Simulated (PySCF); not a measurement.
What LDA and PBE0 cost for C5H4OP2

C5H4OP2 (SMILES O=Cc1cpccp1) has 12 atoms, and is taken here as neutral and with spin multiplicity 1. An NMR calculation at the PBE0/pcSseg-1 level (170 basis functions) needed 35 s in PySCF, on 1 thread of an Arm Neoverse N1. Every run below took under a minute.

Neighbour distances: C–P 1.73 to 1.75 Å, C–O 1.20 Å, C–C 1.37 to 1.47 Å, C–H 1.09 to 1.11 Å. NMR calculations, run with PySCF 2.14.0 (with in-house routines). Settings: pcSseg-1 (170 functions); density fitting. Each run used 1 thread of an Arm Neoverse N1.

Method  Mean C shielding (ppm)  Mean H shielding (ppm)  HOMO–LUMO gap (eV)  Wall time
LDA     5.2                     20.91                   2.39                40 s
PBE0    11.5                    21.39                   4.56                35 s

With matching settings and hardware, PBE0 took about 0.87 times as long as LDA. A ratio under one can come from fewer iterations or a quieter host.

Each time is the wall time of a single run on a shared host, where other jobs can slow it. Results belong to these settings; their convergence is not shown here.
